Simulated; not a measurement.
# The cost of calculations on C4H4N2O

C4H4N2O (SMILES N=Cc1ncco1) has 11 atoms, and is taken here as neutral and with spin multiplicity 1. A run at the r²SCAN-D4/def2-SVP level (118 basis functions) took 0.88 s, on 2 threads of an AMD EPYC 9R45 (Zen 5). Every run below took under ten seconds.

Neighbour distances include: C–O 1.34 to 1.35 Å, C–N 1.26 to 1.35 Å, C–C 1.36 to 1.45 Å, N–H 1.02 Å. Single points, computed with an electronic-structure code. Each run used 2 threads of an AMD EPYC 9R45 (Zen 5).

| Method | Basis | Energy (hartree) | Wall time | Notes |
| --- | --- | --- | --- | --- |
| r²SCAN-D4 | def2-SVP (118 functions) | −339.08250 | 0.88 s | no search from other starts |
| HF | STO-3G (39 functions) | −333.20184 | 0.14 s |  |

No ratio is drawn from the two times, since the runs differ in settings.

The r²SCAN-D4/def2-SVP run was launched with `dft run input.yaml --threads 2 --pin off --max-ram 4350MiB --events-out events.jsonl --progress --plain --runs-dir runs`.

Each time is the wall time of a single run on a shared host, where other jobs can slow it. The program was a development build of December 2026, and later builds may differ in speed. Unless noted, its times include a search for a lower state from other starts. The results hold for the settings shown, and need not be converged.
